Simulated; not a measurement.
The cost of calculations on Ca5Se4

Ca5Se4 has 9 atoms, and is taken here with a charge of +1 and with spin multiplicity 4, which need not be its ground state. A run at the MP2/def2-SVP level (248 basis functions) needed 66 s, on 4 threads of an Arm Neoverse V1, building on an earlier run. Every run below took under five minutes.

Neighbour distances: Ca–Se 2.76 to 2.91 Å, Ca–Ca 3.51 to 3.91 Å. Single points, computed with an electronic-structure code. Settings: unrestricted; no search from other starts. Each run used 4 threads of an Arm Neoverse V1.

Method     Basis                     Energy (hartree)  Correlation energy (hartree)  Wall time  Notes
BLYP-D4    def2-SVP (248 functions)  −12993.08322      –                             33 s       started from an earlier run
PBE-D4     def2-SVP (248 functions)  −12990.37325      –                             30 s       started from an earlier run
r²SCAN-D4  def2-SVP (248 functions)  −12992.74687      –                             68 s       started from an earlier run
HF         STO-3G (137 functions)    −12844.55119      –                             20 s
B3LYP-D4   def2-SVP (248 functions)  −12993.13931      –                             51 s       started from an earlier run
PBE0-D4    def2-SVP (248 functions)  −12990.91544      –                             36 s       started from an earlier run
MP2        def2-SVP (248 functions)  −12983.49931      −1.54302                      66 s       61 frozen orbitals; started from an earlier run

No ratio to PBE-D4/def2-SVP is drawn for the higher levels, because of a start from an earlier run.

The MP2/def2-SVP run was launched with:
    dft run in.yaml --threads 4 --pin off --events-out ev --progress --plain --max-ram 6963MiB

Times are wall-clock times, each measured once on a shared host, where other jobs can slow it. The program was a development build of December 2026, and later builds may differ in speed. The results hold for the settings shown, and need not be converged.
